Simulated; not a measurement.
# How long does r²SCAN take for Ga63O95F?

The system is a supercell of composition Ga63O95F. A run at the r²SCAN level (159 atoms, 1×1×1 k mesh) took 7.2 s, on one NVIDIA H100 GPU and 4 threads of an AMD EPYC 7R13 (Zen 3).

Cell: 159 atoms, edges of 12.456, 12.333 and 11.754 Å, angles of 90°, 103.7° and 90°, 11.03 Å³ per atom. Single points with forces, computed with an electronic-structure code. Settings: no spin polarisation. Hardware for each run: one NVIDIA H100 GPU and 4 threads of an AMD EPYC 7R13 (Zen 3).

| Method | Basis | k mesh | Gap (eV) | Largest force (eV/Å) | Wall time | Notes |
| --- | --- | --- | --- | --- | --- | --- |
| PBE | PAW (an earlier set), 420 eV | 2×2×2 shifted | 0.01 | 0.052 | 38 s | started from an earlier run; also populations and analysis of states |
| r²SCAN | PAW (an earlier set), 500 eV | 1×1×1 | 0.02 | 0.391 | 7.2 s |  |

No cost ratio is given, since the runs differ in settings.

Each time is the wall time of a single run on a shared host, where other jobs can slow it. Other jobs may have used the GPU too. The program was a development build of December 2026, and later builds may differ in speed. Gaps lie between the cell's highest filled and lowest empty level on the k mesh. Results belong to these settings; their convergence is not shown here.
